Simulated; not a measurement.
How long does CCSD(T) take for Zr3N3?

Zr3N3 has 6 atoms, and is taken here as neutral and with spin multiplicity 4, which need not be its ground state. A run at the CCSD(T)/def2-SVP level (135 basis functions) finished in 4.6 min, on 4 threads of an Arm Neoverse V2, building on an earlier run. Every run below took under five minutes.

Neighbour distances: Zr–Zr 2.94 to 3.49 Å, Zr–N 1.87 to 2.11 Å. Single points, computed with an electronic-structure code. Settings: unrestricted; no search from other starts; core potential; started from an earlier run. Hardware for each run: 4 threads of an Arm Neoverse V2.

Method     Basis                      Energy (hartree)  Correlation energy (hartree)  Wall time  Notes
BLYP-D4    def2-TZVP (213 functions)  −305.49784        –                             9.0 s
PBE-D4     def2-TZVP (213 functions)  −305.46806        –                             8.5 s
B97M-V     def2-TZVP (213 functions)  −305.57296        –                             33 s
r²SCAN-D4  def2-TZVP (213 functions)  −305.57215        –                             21 s
PBE0-D4    def2-TZVP (213 functions)  −305.35270        –                             13 s
MP2        def2-TZVP (213 functions)  −304.62164        −1.56808                      8.0 s      3 frozen orbitals
CCSD(T)    def2-SVP (135 functions)   −304.11187        −1.29296                      4.6 min    3 frozen orbitals

No ratio to PBE-D4/def2-TZVP is drawn for the higher levels, because of different settings or a start from an earlier run.

The CCSD(T)/def2-SVP run was launched with:
    dft run in.yaml --threads 4 --pin off --events-out ev --progress --plain --max-ram 4787MiB

Times are wall-clock times, each measured once on a shared host, where other jobs can slow it. The times of the program are those of a development build of December 2026. The results hold for the settings shown, and need not be converged.
